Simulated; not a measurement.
# What PBEsol and HSE06 cost for Li64SiO31

The system is a supercell of composition Li64SiO31. A run at the HSE06 level (96 atoms, 1×1×1 shifted k mesh) needed 22 s, on one NVIDIA GB200 GPU and 8 threads of an Arm Neoverse V2. Every run below took under five minutes.

Cell: 96 atoms, edges of 9.160 Å, angles of 90°, 8.01 Å³ per atom. Single point with forces, populations and analysis of states, computed with an electronic-structure code. Settings: plane waves to 420 eV with PAW; a 1×1×1 shifted k mesh; spin-polarised; symmetry off. HSE06 took 22 s on one NVIDIA GB200 GPU and 8 threads of an Arm Neoverse V2. Result: gap 1.59 eV, largest force 0.040 eV/Å, net moment 2.00 μB.

Starting cell: 96 atoms, edges of 9.160 Å, angles of 90°, 8.01 Å³ per atom. Its atoms' positions may differ from those above. Relaxation of the atoms, run with an electronic-structure code. Further output: populations. Settings: plane waves to 420 eV with PAW; a 1×1×1 shifted k mesh; no spin polarisation; symmetry off. PBEsol took 59 s on 7 threads of an Arm Neoverse V2. Result: no gap.

The HSE06 run was launched with `dft run in.yaml --threads 8 --pin off --max-ram 118750MiB --runs-dir r --events-out ev --progress --plain --backend cuda --devices 0, --max-vram 170GiB`.

Times are wall-clock times, each measured once on a host shared with other jobs, which makes it rough. Other jobs may have used the GPU too. The times of the program are those of a development build of December 2026. With spin, its times can include a search for a lower state. Gaps lie between the cell's highest filled and lowest empty level on the k mesh. The 1×1×1 mesh is coarse, and a denser one would cost more. The results hold for the settings shown, and need not be converged.
